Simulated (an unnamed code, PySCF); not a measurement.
# What BLYP and CCSD(T) cost for CH6SSi2

CH6SSi2 (SMILES [SiH3][SiH]1CS1) has 10 atoms, and is taken here as neutral and with spin multiplicity 1. A run at the CCSD(T)/def2-TZVPP level (241 basis functions) took 99 s in the unnamed code, on 2 threads of an Intel Xeon 6975P-C (Granite Rapids).

Neighbour distances include: Si–S 2.10 Å, Si–Si 2.33 Å, C–S 1.85 Å, Si–C 1.85 Å. Single points, run with the unnamed code. Each run used 2 threads of an Intel Xeon 6975P-C (Granite Rapids).

| Method | Basis | Energy (hartree) | Correlation energy (hartree) | HOMO–LUMO gap (eV) | Dipole (D) | Wall time | Notes |
| --- | --- | --- | --- | --- | --- | --- | --- |
| BLYP-D4 | def2-TZVPP (241 functions) | −1018.91490 | – | 4.06 | – | 1.9 s |  |
| revPBE-D4 | def2-TZVPP (241 functions) | −1018.75757 | – | 4.11 | – | 1.9 s |  |
| B97M-V | def2-TZVPP (241 functions) | −1018.69041 | – | 4.53 | – | 7.0 s |  |
| r²SCAN-D4 | def2-TZVPP (241 functions) | −1018.83198 | – | 4.50 | 1.75 | 4.0 s | also forces |
| HSE06-D4 | def2-TZVPP (241 functions) | −1018.48664 | – | 5.27 | – | 3.2 s |  |
| PBE0-D4 | def2-TZVPP (241 functions) | −1018.51045 | – | 6.04 | – | 3.1 s |  |
| r²SCAN0-D4 | def2-TZVPP (241 functions) | −1018.81697 | – | 6.30 | – | 4.3 s |  |
| PBE-QIDH | def2-TZVPP (241 functions) | −1018.23839 | – | – | – | 4.9 s | 16 frozen orbitals |
| MP2 | def2-QZVPP (447 functions) | −1017.46327 | −0.63507 | – | – | 19 s | 16 frozen orbitals |
| RPA@PBE | def2-TZVPP (241 functions) | −1017.80111 | −1.05999 | – | – | 4.0 s | 16 frozen orbitals |
| CCSD(T) | def2-TZVPP (241 functions) | −1017.47452 | −0.67705 | – | – | 99 s | 16 frozen orbitals |

On like hardware and at like settings, PBE-QIDH/def2-TZVPP took about 2.6 times as long as BLYP-D4/def2-TZVPP, RPA@PBE/def2-TZVPP about 2.1 times and CCSD(T)/def2-TZVPP about 52 times. No ratio to BLYP-D4/def2-TZVPP is drawn for r²SCAN-D4/def2-TZVPP or MP2/def2-QZVPP, since the runs differ in settings.

Neighbour distances include: Si–S 2.10 Å, Si–Si 2.33 Å, C–S 1.85 Å, Si–C 1.85 Å. Single points with forces, run with PySCF 2.14.0. Each run used 1 thread of an Intel Xeon Platinum 8488C (Sapphire Rapids).

| Method | Basis | Energy (hartree) | Correlation energy (hartree) | HOMO–LUMO gap (eV) | Dipole (D) | Notes |
| --- | --- | --- | --- | --- | --- | --- |
| BP86 | aug-cc-pVDZ (158 functions) | −1018.98250 | – | 4.13 | 1.74 |  |
| PBE0 | 6-31+G* (96 functions) | −1018.39754 | – | 6.01 | 2.09 |  |
| MP2 | 6-31+G* (96 functions) | −1017.10382 | −0.41283 | – | – | 16 frozen orbitals |

The CCSD(T)/def2-TZVPP run was launched with `dft run in.yaml --threads 2 --pin off --events-out ev --progress --plain --max-ram 4352MiB`.

Each time is the wall time of a single run on a shared host, where other jobs can slow it. The unnamed code was a development build of December 2026, and later builds may differ in speed. Unless noted, its times include a search for a lower state from other starts. The results hold for the settings shown, and need not be converged.
